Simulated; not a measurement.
How long does PBE0 take for LiMgSiH5?

LiMgSiH5 has 8 atoms, and is taken here as neutral and with spin multiplicity 1. A run at the PBE0-D4/def2-SVPD level (97 basis functions) took 4.1 s, on 1 thread of an AMD EPYC 7R43 (Zen 3). Every run below took under ten seconds.

Neighbour distances include: Mg–Si 2.56 Å, Li–Si 2.44 Å, Si–H 1.52 Å, Mg–H 1.73 Å. No bond of normal length joins LiMgSiH3 and H2, which come within 4.02 Å. Single point with forces, run with an electronic-structure code. Settings: def2-SVPD (97 functions). PBE0-D4 took 4.1 s on 1 thread of an AMD EPYC 7R43 (Zen 3). Result: energy −499.60877 hartree, dipole 7.35 D.

Another geometry was used too. Neighbour distances include: Mg–Si 2.57 Å, Li–Si 2.44 Å, Si–H 1.53 Å, Mg–H 1.74 Å. No bond of normal length joins LiMgSiH3 and H2, which come within 4.95 Å. Single point with forces, computed with an electronic-structure code. Settings: def2-SVPD (97 functions). PBE-D4 took 2.7 s on 1 thread of an Arm Neoverse V2. Result: energy −499.55190 hartree, dipole 7.18 D.

The PBE0-D4 run was launched with:
    dft run input.yaml --threads 1 --pin off --max-ram 2560MiB --backend cpu --events-out ev --progress --plain --runs-dir out

Times are wall-clock times, each measured once on a host shared with other jobs, which makes it rough. The times of the program are those of a development build of December 2026. Unless noted, its times include a search for a lower state from other starts. Results belong to these settings; their convergence is not shown here.
